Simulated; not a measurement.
# What HF and r²SCAN cost for InGeSi2H

InGeSi2H (SMILES [Si]1[Si]2=[GeH][In]12) has 5 atoms, and is taken here as neutral and with spin multiplicity 1. A run at the r²SCAN-D4/def2-SVP level (99 basis functions) needed 2.1 s, on 1 thread of an Intel Xeon 6975P-C (Granite Rapids). Every run below took under ten seconds.

Neighbour distances include: In–Ge 2.81 Å, In–Si 2.95 to 2.99 Å, Ge–Si 2.32 Å, Si–Si 2.22 Å. Single points, run with an electronic-structure code. Each one ran with 1 thread of an Intel Xeon 6975P-C (Granite Rapids).

| Method | Basis | Energy (hartree) | HOMO–LUMO gap (eV) | Wall time | Notes |
| --- | --- | --- | --- | --- | --- |
| r²SCAN-D4 | def2-SVP (99 functions) | −2846.24729 | 1.01 | 2.1 s | no search from other starts; core potential |
| HF | STO-3G (64 functions) | −8306.20222 | – | 1.9 s |  |

No cost ratio is given, since the runs differ in settings.

The r²SCAN-D4/def2-SVP run was launched with `dft run input.yaml --threads 1 --pin off --max-ram 2610MiB --events-out events.jsonl --progress --plain --runs-dir runs`.

Times are wall-clock times, each measured once on a shared host, where other jobs can slow it. The program was a development build of December 2026, and later builds may differ in speed. Unless noted, its times include a search for a lower state from other starts. Results belong to these settings; their convergence is not shown here.
